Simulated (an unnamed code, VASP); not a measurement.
# How long does r²SCAN take for Rb2MgCl4?

The system is a crystal of composition Rb2MgCl4. A relaxation of cell and atoms at the r²SCAN+rVV10 level (7 atoms, 6×6×6 k mesh) finished in 3.8 min in the unnamed code, on 4 threads of an Arm Neoverse V2.

Starting cell: 7 atoms, space group R-3m, edges of 11.832 Å, angles of 26.1°, 40.49 Å³ per atom. Relaxation of cell and atoms, computed with the unnamed code. Settings: plane waves to 500 eV with PAW; a 6×6×6 k mesh; no spin polarisation. r²SCAN+rVV10 took 3.8 min on 4 threads of an Arm Neoverse V2. Result: relaxed volume 30.90 Å³/atom, gap 4.09 eV.

The cell is the same as at the start above. Single point with forces and stress, run with VASP 6.6.1. Settings: plane waves to 600 eV with PAW (Cl, Mg, Rb_sv); a 6×6×6 k mesh; no spin polarisation; PBEsol. Result: gap 3.42 eV, pressure 0.0 GPa, largest force 0.017 eV/Å.

The r²SCAN+rVV10 run was launched with `dft run input.yaml --threads 4 --pin off --max-ram 4608MiB --backend cpu --events-out ev --progress --plain --runs-dir out`.

Each time is the wall time of a single run on a shared host, where other jobs can slow it. The times of the unnamed code are those of a development build of December 2026. Gaps are read on the k mesh, which can miss the band edges. Results belong to these settings; their convergence is not shown here.
